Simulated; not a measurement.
# Timings for CH3GaInN: MP2 and CCSD(T)

CH3GaInN (SMILES [CH2]1[Ga]2[NH][In]12) has 7 atoms, and is taken here as neutral and with spin multiplicity 1. A run at the CCSD(T)/def2-SVP level (101 basis functions) finished in 18 s, on 1 thread of an Arm Neoverse V2. Every run below took under a minute.

Neighbour distances include: In–Ga 2.97 Å, In–N 2.22 Å, In–C 2.47 Å, Ga–N 1.81 Å. Single points, computed with an electronic-structure code. Settings: core potential. Each one ran with 1 thread of an Arm Neoverse V2.
- MP2 (def2-TZVPP, 202 functions; 15 frozen orbitals): 13 s; energy −2207.41841 hartree, correlation energy −0.90593 hartree
- CCSD(T) (def2-SVP, 101 functions; 15 frozen orbitals): 18 s; energy −2206.80541 hartree, correlation energy −0.65885 hartree

No cost ratio is given, since the runs differ in settings.

The CCSD(T)/def2-SVP run was launched with `dft run input.yaml --threads 1 --pin off --max-ram 2610MiB --events-out events.jsonl --progress --plain --runs-dir runs`.

Times are wall-clock times, each measured once on a shared host, where other jobs can slow it. The times of the program are those of a development build of December 2026. Unless noted, its times include a search for a lower state from other starts. Results belong to these settings; their convergence is not shown here.
